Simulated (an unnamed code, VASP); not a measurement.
# Cl at 11 levels of theory: results, times and hardware

The system is a crystal of composition Cl. A run at the G₀W₀@PBE level (4 atoms, 6×6×2 k mesh) finished in 2.5 min in the unnamed code, on one NVIDIA H100 GPU and 2 threads of an AMD EPYC 7R13 (Zen 3).

Cell: 4 atoms, space group Cmce, edges of 3.714, 3.714 and 8.147 Å, angles of 90°, 90° and 65.4°, 25.55 Å³ per atom. Single points, run with the unnamed code. Settings: no spin polarisation.

| Method | Basis | k mesh | Gap (eV) | Pressure (GPa) | Largest force (eV/Å) | Wall time | Hardware | Notes |
| --- | --- | --- | --- | --- | --- | --- | --- | --- |
| PBE | PAW, 420 eV | 8×8×4 | 2.20 | 2.2 | 0.219 | 4.5 s | 2 threads, Arm Neoverse V2 | also forces, stress and bands on a path |
| r²SCAN | PAW, 500 eV | 8×8×4 | 2.57 | 0.8 | 0.047 | 9.0 s | 2 threads, Arm Neoverse V2 | also forces, stress, bands on a path and fields on a grid |
| HF | PAW, 420 eV | 6×6×2 | 12.01 | 2.9 | 1.380 | 83 s | 2 threads, Arm Neoverse V2 | also forces, stress, bands on a path and fields on a grid |
| HSE06 | PAW, 420 eV | 6×6×2 | 3.80 | 1.0 | 0.542 | 65 s | 2 threads, Arm Neoverse V2 | also forces, stress and bands on a path |
| PBE0 | PAW, 420 eV | 6×6×2 | 4.57 | 0.9 | 0.575 | 62 s | 2 threads, Arm Neoverse V2 | also forces, stress, bands on a path and fields on a grid |
| G₀W₀@LDA | PAW, 420 eV | 4×4×2 | 4.32 | – | – | 79 s | 4 threads, Arm Neoverse V2 | 384 empty bands; screening to 140 eV; contour deformation |
| G₀W₀@PBE | PAW, 420 eV | 6×6×2 | 4.55 | – | – | 2.5 min | 1 × NVIDIA H100 + 2 threads, AMD EPYC 7R13 (Zen 3) | 1391 empty bands; screening to 300 eV; contour deformation |
| G₀W₀@r²SCAN | PAW, 500 eV | 6×6×2 | 4.95 | – | – | 73 s | 1 × NVIDIA H100 + 2 threads, AMD EPYC 7R13 (Zen 3) | 757 empty bands; screening to 220 eV; contour deformation |

At the same numerical settings on the same kind of machine, PBE0 took about 0.75 times as long as HF. A ratio under one can come from fewer iterations or a quieter host. No ratio to HF is drawn for the other higher levels, since the runs differ in hardware or settings. The 4.32 eV of G₀W₀@LDA is a quasiparticle gap; its starting point has 2.05 eV.

Another cell: 4 atoms, space group Cmce, edges of 3.867, 3.867 and 8.210 Å, angles of 90°, 90° and 71.2°, 29.05 Å³ per atom. Single points, computed with VASP 6.6.1. Settings: a 4×4×2 k mesh; no spin polarisation.

| Method | Basis | Gap (eV) | Pressure (GPa) | Largest force (eV/Å) | Hardware | Notes |
| --- | --- | --- | --- | --- | --- | --- |
| PBEsol | PAW (Cl), 400 eV | 2.48 | −1.2 | 0.310 | 1 MPI rank, Intel Xeon (Emerald Rapids) | also forces, stress and field gradients |
| r²SCAN | PAW (Cl), 520 eV | 2.88 | −1.1 | 0.382 | 1 MPI rank, Intel Xeon 6975P-C (Granite Rapids) | also forces, stress and fields on a grid |
| HF | PAW (Cl), 400 eV | 12.37 | −0.5 | 1.519 | 1 MPI rank, Intel Xeon Platinum 8375C (Ice Lake) | also forces and stress |
| B3LYP | PAW (Cl), 520 eV | 4.41 | 0.5 | 0.300 | 1 × NVIDIA H100 + 1 MPI rank, AMD EPYC 7R13 (Zen 3) | also forces and stress |
| HSE06 | PAW (Cl), 400 eV | 4.15 | −0.9 | 0.845 | 1 MPI rank, Intel Xeon (Emerald Rapids) | also forces, stress and field gradients |
| G₀W₀@PBE | PAW (Cl_GW), 500 eV | 5.38 | – | – | 1 MPI rank, Intel Xeon 6975P-C (Granite Rapids) | 360 bands; screening to 120 eV; PRECFOCK = Fast |
| evGW₀@PBE | PAW (Cl_GW), 500 eV | 6.08 | – | – | 4 MPI ranks, Intel Xeon Platinum 8488C (Sapphire Rapids) | 360 bands; screening to 120 eV; 4 iterations; PRECFOCK = Fast |

The gap is 1.67 eV wider with HSE06 than with PBEsol. The 5.38 eV of G₀W₀@PBE is a quasiparticle gap; its starting point has 2.49 eV.

The starting cell is the same as just above. Relaxations of cell and atoms, run with the unnamed code. Settings: no spin polarisation.

| Method | Basis | k mesh | Relaxed volume (Å³/atom) | Gap (eV) | Wall time | Hardware |
| --- | --- | --- | --- | --- | --- | --- |
| PBE | PAW, 420 eV | 7×7×4 | 35.43 | 2.30 | 84 s | 2 threads, Intel Xeon at 2.5 GHz (Skylake/Cascade Lake) |
| r²SCAN | PAW, 500 eV | 6×6×4 | 27.93 | 2.65 | 2.0 min | 1 thread, Arm Neoverse V1 |

No ratio is drawn from the two times, since the runs differ in hardware and settings.

The r²SCAN (unnamed code, relaxation) run was launched with `dft run input.yaml --threads 1 --pin off --max-ram 2560MiB --backend cpu --events-out ev --progress --plain --runs-dir out`.

Times are wall-clock times, each measured once on a host shared with other jobs, which makes it rough. Other jobs may have used the GPU too. The times of the unnamed code are those of a development build of December 2026. Gaps are read on the k mesh, which can miss the band edges. The results hold for the settings shown, and need not be converged.
